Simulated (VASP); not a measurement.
# Timings for RhAl2I4: PBE and r²SCAN

The system is a crystal of composition RhAl2I4. A run at the r²SCAN level (7 atoms, 6×6×6 k mesh) took 17 min in VASP, with 1 MPI rank on an Intel Xeon.

Cell: 7 atoms, space group I4/mmm, edges of 6.689 Å, angles of 110.5°, 110.5° and 107.4°, 32.87 Å³ per atom. Single points with forces and stress, computed with VASP 6.6.1. Settings: a 6×6×6 k mesh; no spin polarisation. Hardware for each run: 1 MPI rank on an Intel Xeon.
- PBE (plane waves to 500 eV with PAW (Al, I, Rh_pv); also fields on a grid): 4.2 min; no gap, pressure 0.0 GPa, largest force 0.021 eV/Å
- r²SCAN (plane waves to 550 eV with PAW (Al, I, Rh_pv)): 17 min; no gap, pressure −0.3 GPa, largest force 0.046 eV/Å

No ratio is drawn from the two times, since the runs differ in settings. The time of r²SCAN includes a first step with PBE, which took 4.7 min.

Each step of the r²SCAN run was launched with `mpirun -np 1 vasp_std > vasp.out`.

Times are wall-clock times, each measured once on a host shared with other jobs, which makes it rough. The results hold for the settings shown, and need not be converged.
